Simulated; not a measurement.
# What r²SCAN and CCSD(T) cost for CH6AsMg

CH6AsMg (SMILES C[AsH2+][MgH]) has 9 atoms, and is taken here with a charge of +1 and with spin multiplicity 1. A run at the CCSD(T)/def2-TZVP level (147 basis functions) needed 32 s, on 2 threads of an Arm Neoverse V2.

Neighbour distances include: Mg–As 2.69 Å, C–As 1.95 Å, As–H 1.51 Å, Mg–H 1.66 Å. Single points, computed with an electronic-structure code. Each one ran with 2 threads of an Arm Neoverse V2.

| Method | Basis | Energy (hartree) | Correlation energy (hartree) | HOMO–LUMO gap (eV) | Wall time | Notes |
| --- | --- | --- | --- | --- | --- | --- |
| PBE0 | def2-TZVPD (180 functions) | −2476.99596 | – | 6.42 | 4.5 s | also forces |
| CCSD(T) | def2-TZVP (147 functions) | −2475.64722 | −0.69104 | – | 32 s | 11 frozen orbitals |

No cost ratio is given, since the runs differ in settings.

Another geometry was used too. Neighbour distances include: Mg–As 2.54 Å, C–As 1.98 Å, As–H 1.50 Å, Mg–H 1.56 Å. Single point, computed with an electronic-structure code. Settings: def2-SVP (94 functions); no search from other starts. r²SCAN-D4 took 1.5 s on 2 threads of an Arm Neoverse V2. Result: energy −2476.95868 hartree.

The CCSD(T)/def2-TZVP run was launched with `dft run input.yaml --threads 2 --pin off --max-ram 4350MiB --events-out events.jsonl --progress --plain --runs-dir runs`.

Each time is the wall time of a single run on a shared host, where other jobs can slow it. The times of the program are those of a development build of December 2026. Unless noted, its times include a search for a lower state from other starts. Results belong to these settings; their convergence is not shown here.
